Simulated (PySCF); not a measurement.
# The cost of calculations on C5H15PSi2

C5H15PSi2 (SMILES CCC[SiH]1CC[SiH2]P1) has 23 atoms, and is taken here as neutral and with spin multiplicity 1. An NMR calculation at the PBE0/6-31G* level (154 basis functions) needed 27 s in PySCF, on 1 thread of an Intel Xeon Platinum 8488C (Sapphire Rapids). Every run below took under a minute.

Neighbour distances include: Si–P 2.24 to 2.25 Å, Si–C 1.90 to 1.92 Å, C–C 1.52 to 1.53 Å, P–H 1.38 Å. NMR calculations, computed with PySCF 2.14.0 (with in-house routines). Settings: density fitting. Each run used 1 thread of an Intel Xeon Platinum 8488C (Sapphire Rapids).

| Method | Basis | Mean C shielding (ppm) | Mean H shielding (ppm) | HOMO–LUMO gap (eV) | Wall time |
| --- | --- | --- | --- | --- | --- |
| OLYP | def2-SVP (199 functions) | 172.4 | 30.11 | 5.23 | 46 s |
| PBE0 | 6-31G* (154 functions) | 178.6 | 30.57 | 7.13 | 27 s |

No cost ratio is given, since the runs differ in settings.

Times are wall-clock times, each measured once on a shared host, where other jobs can slow it. Results belong to these settings; their convergence is not shown here.
